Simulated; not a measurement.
# CH6GeSn: results and run times by method

CH6GeSn (SMILES [CH3][GeH2][SnH]) has 9 atoms, and is taken here as neutral and with spin multiplicity 1. A run at the CCSD(T)/def2-TZVP level (165 basis functions) needed 1.8 min, on 2 threads of an Intel Xeon at 2.5 GHz (Skylake/Cascade Lake). Every run below took under five minutes.

Neighbour distances include: Sn–Ge 2.74 Å, Ge–C 2.00 Å, Sn–H 1.81 Å, Ge–H 1.57 Å. Single points, run with an electronic-structure code. Settings: core potential. Hardware for each run: 2 threads of an Intel Xeon at 2.5 GHz (Skylake/Cascade Lake).

| Method | Basis | Energy (hartree) | Correlation energy (hartree) | HOMO–LUMO gap (eV) | Dipole (D) | Wall time | Notes |
| --- | --- | --- | --- | --- | --- | --- | --- |
| PBE0 | def2-TZVPD (201 functions) | −2332.70546 | – | 3.11 | 0.91 | 14 s | also forces |
| CCSD(T) | def2-TZVP (165 functions) | −2330.86204 | −0.78673 | – | – | 1.8 min | 14 frozen orbitals |

No cost ratio is given, since the runs differ in settings.

Another geometry was used too. Neighbour distances include: Sn–Ge 2.65 Å, Ge–C 1.99 Å, Sn–H 1.80 Å, Ge–H 1.52 to 1.53 Å. Single point, run with an electronic-structure code. Settings: def2-SVP (102 functions); no search from other starts; core potential. r²SCAN-D4 took 3.9 s on 2 threads of an Intel Xeon at 2.5 GHz (Skylake/Cascade Lake). Result: energy −2332.74487 hartree.

The CCSD(T)/def2-TZVP run was launched with `dft run input.yaml --threads 2 --pin off --max-ram 4350MiB --events-out events.jsonl --progress --plain --runs-dir runs`.

Times are wall-clock times, each measured once on a host shared with other jobs, which makes it rough. The program was a development build of December 2026, and later builds may differ in speed. Unless noted, its times include a search for a lower state from other starts. Results belong to these settings; their convergence is not shown here.
